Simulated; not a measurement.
What PBE and CCSD(T) cost for C3H5N

C3H5N (SMILES C=CC#N.[H][H]) has 9 atoms, and is taken here as neutral and with spin multiplicity 1. A run at the CCSD(T)/def2-TZVPPD level (233 basis functions) finished in 18 s, on 4 threads of an Intel Xeon 6975P-C (Granite Rapids). Every run below took under a minute.

Neighbour distances: C–N 1.15 Å, C–C 1.33 to 1.42 Å, C–H 1.08 Å, H–H 0.75 Å. No bond of normal length joins H2 and C3H3N, which come within 2.76 Å. Single points, computed with an electronic-structure code. Each run used 4 threads of an Intel Xeon 6975P-C (Granite Rapids).

Method     Basis                        Energy (hartree)  Correlation energy (hartree)  HOMO–LUMO gap (eV)  Wall time  Notes
PBE-D4     def2-TZVPPD (233 functions)  −171.85137        –                             –                   0.70 s
revPBE-D4  def2-TZVPPD (233 functions)  −172.04497        –                             –                   0.70 s
B97M-V     def2-TZVPPD (233 functions)  −172.06510        –                             –                   2.1 s
r²SCAN-D4  def2-TZVPPD (233 functions)  −171.96564        –                             –                   1.2 s
HF         STO-3G (25 functions)        −168.74251        –                             –                   0.05 s
B3LYP-D4   def2-TZVPPD (233 functions)  −172.09052        –                             –                   1.0 s
HSE06-D4   def2-TZVPPD (233 functions)  −171.84874        –                             –                   1.1 s
PBE0-D4    def2-TZVPPD (233 functions)  −171.85880        –                             6.74                1.1 s
B2PLYP     def2-TZVPPD (233 functions)  −171.92858        –                             –                   2.1 s      4 frozen orbitals
MP2        def2-QZVPPD (417 functions)  −171.70287        −0.72985                      –                   9.0 s      4 frozen orbitals
CCSD(T)    def2-TZVPPD (233 functions)  −171.71281        −0.74708                      –                   18 s       4 frozen orbitals

On like hardware and at like settings, PBE0-D4/def2-TZVPPD took about 0.51 times as long as B97M-V/def2-TZVPPD, B2PLYP/def2-TZVPPD about as long and CCSD(T)/def2-TZVPPD about 8.1 times. A ratio under one can come from fewer iterations or a quieter host. No ratio to B97M-V/def2-TZVPPD is drawn for MP2/def2-QZVPPD, since the runs differ in settings.

The CCSD(T)/def2-TZVPPD run was launched with:
    dft run in.yaml --threads 4 --pin off --events-out ev --progress --plain --max-ram 9574MiB

Each time is the wall time of a single run on a shared host, where other jobs can slow it. The program was a development build of December 2026, and later builds may differ in speed. Unless noted, its times include a search for a lower state from other starts. The results hold for the settings shown, and need not be converged.
